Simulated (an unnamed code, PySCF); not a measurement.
# CH3GaOS at 14 levels of theory: results, times and hardware

CH3GaOS has 7 atoms, and is taken here as neutral and with spin multiplicity 1. A run at the CCSD(T)/def2-TZVPP level (194 basis functions) finished in 96 s in the unnamed code, on 2 threads of an Arm Neoverse V1.

Neighbour distances include: Ga–S 2.19 Å, Ga–O 1.82 Å, Ga–C 2.43 Å, C–S 1.86 Å. Single points, run with the unnamed code. Hardware for each run: 2 threads of an Arm Neoverse V1.

| Method | Basis | Energy (hartree) | Correlation energy (hartree) | HOMO–LUMO gap (eV) | Dipole (D) | Wall time | Notes |
| --- | --- | --- | --- | --- | --- | --- | --- |
| BLYP-D4 | def2-TZVPP (194 functions) | −2438.32137 | – | 4.15 | – | 2.8 s |  |
| revPBE-D4 | def2-TZVPP (194 functions) | −2438.04121 | – | 4.28 | – | 2.8 s |  |
| B97M-V | def2-TZVPP (194 functions) | −2437.77926 | – | 4.60 | – | 14 s |  |
| r²SCAN-D4 | def2-TZVPP (194 functions) | −2438.17639 | – | 4.71 | 1.12 | 7.0 s | also forces |
| HSE06-D4 | def2-TZVPP (194 functions) | −2437.74352 | – | 5.35 | – | 4.6 s |  |
| PBE0-D4 | def2-TZVPP (194 functions) | −2437.75704 | – | 6.11 | – | 4.1 s |  |
| ωB97X-V | def2-TZVPP (194 functions) | −2437.99515 | – | 10.31 | – | 11 s |  |
| PBE-QIDH | def2-TZVPP (194 functions) | −2437.31288 | – | – | – | 7.5 s | 16 frozen orbitals |
| MP2 | def2-QZVPP (363 functions) | −2436.49090 | −1.09257 | – | – | 25 s | 16 frozen orbitals |
| RPA@PBE | def2-TZVPP (194 functions) | −2436.53386 | −1.26410 | – | – | 6.0 s | 16 frozen orbitals |
| CCSD(T) | def2-TZVPP (194 functions) | −2436.19687 | −0.85516 | – | – | 96 s | 16 frozen orbitals |

On like hardware and at like settings, PBE-QIDH/def2-TZVPP took about 2.7 times as long as BLYP-D4/def2-TZVPP, RPA@PBE/def2-TZVPP about 2.2 times and CCSD(T)/def2-TZVPP about 35 times. No ratio to BLYP-D4/def2-TZVPP is drawn for r²SCAN-D4/def2-TZVPP or MP2/def2-QZVPP, since the runs differ in settings.

Another geometry was used too. Neighbour distances include: Ga–S 2.23 Å, Ga–O 1.81 Å, Ga–C 2.44 Å, C–S 1.86 Å. Single points, computed with PySCF 2.14.0. Each one ran with 1 thread of an Intel Xeon at 2.5 GHz (Skylake/Cascade Lake).

| Method | Basis | Energy (hartree) | Correlation energy (hartree) | HOMO–LUMO gap (eV) | Dipole (D) | Notes |
| --- | --- | --- | --- | --- | --- | --- |
| PBE | def2-TZVP (165 functions) | −2437.67760 | – | 4.15 | 1.06 | also forces |
| HF | def2-SVP (93 functions) | −2434.81304 | – | 11.49 | 1.78 | also forces |
| PBE0 | def2-SVP (93 functions) | −2437.22859 | – | 6.09 | 1.26 | also forces |
| CCSD(T) | aug-cc-pVDZ (136 functions) | −2435.89515 | −0.62703 | – | – | 16 frozen orbitals |

The CCSD(T)/def2-TZVPP run was launched with `dft run in.yaml --threads 2 --pin off --events-out ev --progress --plain --max-ram 4352MiB`.

Each time is the wall time of a single run on a host shared with other jobs, which makes it rough. The times of the unnamed code are those of a development build of December 2026. Unless noted, its times include a search for a lower state from other starts. The results hold for the settings shown, and need not be converged.
